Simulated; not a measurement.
# PdTe2 at 2 levels of theory: results, times and hardware

The system is a crystal of composition PdTe2. A relaxation of cell and atoms at the r²SCAN level (6 atoms, 7×5×4 k mesh) needed 3.1 min, on 2 threads of an Arm Neoverse V1, building on an earlier run.

Starting cell: 6 atoms, space group Pnnm, edges of 3.973, 5.426 and 6.446 Å, angles of 90°, 23.16 Å³ per atom. Relaxation of cell and atoms, computed with an electronic-structure code. Further output: DOS, Bader charges, populations and fields on a grid. Settings: plane waves to 500 eV with PAW; a 7×5×4 k mesh; no spin polarisation; started from an earlier run. r²SCAN took 3.1 min on 2 threads of an Arm Neoverse V1. Result: relaxed volume 25.90 Å³/atom, no gap.

Starting cell: 6 atoms, space group Pnnm, edges of 5.602, 6.701 and 4.187 Å, angles of 90°, 26.20 Å³ per atom. Relaxation of cell and atoms, computed with an electronic-structure code. Settings: plane waves to 420 eV with PAW; an 8×6×10 k mesh; no spin polarisation. PBE took 5.7 min on 1 thread of an Arm Neoverse V1. Result: relaxed volume 26.22 Å³/atom, no gap.

The r²SCAN run was launched with `dft run input.yaml --threads 2 --pin off --max-ram 3584MiB --backend cpu --events-out ev --progress --plain --runs-dir out`.

Each time is the wall time of a single run on a shared host, where other jobs can slow it. The program was a development build of December 2026, and later builds may differ in speed. The results hold for the settings shown, and need not be converged.
